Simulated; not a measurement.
# The cost of calculations on C26H26S4Si2

C26H26S4Si2 has 58 atoms, and is taken here with a charge of −1 and with spin multiplicity 2. A run at the PBE0-D4/def2-SVP level (602 basis functions) finished in 7.5 s, on one NVIDIA H100 GPU and 2 threads of an AMD EPYC 7R13 (Zen 3).

Neighbour distances: C–S 1.75 to 1.76 Å, Si–C 1.85 to 1.89 Å, C–C 1.24 to 1.44 Å, C–H 1.10 to 1.11 Å. Single points, computed with an electronic-structure code. Settings: def2-SVP (602 functions); unrestricted; no search from other starts; density fitting. Each one ran with one NVIDIA H100 GPU and 2 threads of an AMD EPYC 7R13 (Zen 3).

| Method | Energy (hartree) | Wall time | Notes |
| --- | --- | --- | --- |
| PBE-D4 | −3174.61985 | 4.9 s | started from an earlier run |
| PBE0-D4 | −3174.88995 | 7.5 s |  |

No ratio is drawn from the two times, since the runs differ in settings.

The PBE0-D4 run was launched with `dft run in.yaml --threads 2 --pin off --events-out ev --progress --plain --max-ram 20480MiB --backend cuda --devices 0, --max-vram 18GiB`.

Each time is the wall time of a single run on a host shared with other jobs, which makes it rough. Other jobs may have used the GPU too. The program was a development build of December 2026, and later builds may differ in speed. The results hold for the settings shown, and need not be converged.
